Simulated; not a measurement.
# How long does r²SCAN take for SiHTeO2F?

SiHTeO2F (SMILES O=[Si](F)[Te]O) has 6 atoms, and is taken here as neutral and with spin multiplicity 1. A run at the r²SCAN-D4/def2-SVP level (91 basis functions) needed 2.6 s, on 1 thread of an Arm Neoverse V2. Every run below took under ten seconds.

Neighbour distances include: Si–Te 2.45 Å, Te–O 1.99 Å, Si–F 1.60 Å, Si–O 1.50 Å. Single points, run with an electronic-structure code. Each run used 1 thread of an Arm Neoverse V2.

| Method | Basis | Energy (hartree) | Wall time | Notes |
| --- | --- | --- | --- | --- |
| r²SCAN-D4 | def2-SVP (91 functions) | −808.13700 | 2.6 s | no search from other starts; core potential |
| HF | STO-3G (52 functions) | −7078.97922 | 0.62 s |  |

No cost ratio is given, since the runs differ in settings.

The r²SCAN-D4/def2-SVP run was launched with `dft run input.yaml --threads 1 --pin off --max-ram 2610MiB --events-out events.jsonl --progress --plain --runs-dir runs`.

Each time is the wall time of a single run on a host shared with other jobs, which makes it rough. The program was a development build of December 2026, and later builds may differ in speed. Unless noted, its times include a search for a lower state from other starts. The results hold for the settings shown, and need not be converged.
